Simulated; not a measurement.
Timings for BSi2NH6Cl2: HF and r²SCAN

BSi2NH6Cl2 (SMILES [SiH3]NB[SiH](Cl)Cl) has 12 atoms, and is taken here as neutral and with spin multiplicity 1. A run at the r²SCAN-D4/def2-SVP level (130 basis functions) took 2.5 s, on 2 threads of an Arm Neoverse V2. Every run below took under ten seconds.

Neighbour distances include: Si–Cl 2.05 to 2.06 Å, Si–N 1.75 Å, B–Si 1.96 Å, B–N 1.39 Å. Single points, run with an electronic-structure code. Each one ran with 2 threads of an Arm Neoverse V2.

Method     Basis                     Energy (hartree)  HOMO–LUMO gap (eV)  Wall time  Notes
r²SCAN-D4  def2-SVP (130 functions)  −1582.05189       4.97                2.5 s      no search from other starts
HF         STO-3G (52 functions)     −1562.17243       –                   0.28 s

No ratio is drawn from the two times, since the runs differ in settings.

The r²SCAN-D4/def2-SVP run was launched with:
    dft run input.yaml --threads 2 --pin off --max-ram 6090MiB --events-out events.jsonl --progress --plain --runs-dir runs

Each time is the wall time of a single run on a shared host, where other jobs can slow it. The times of the program are those of a development build of December 2026. Unless noted, its times include a search for a lower state from other starts. The results hold for the settings shown, and need not be converged.
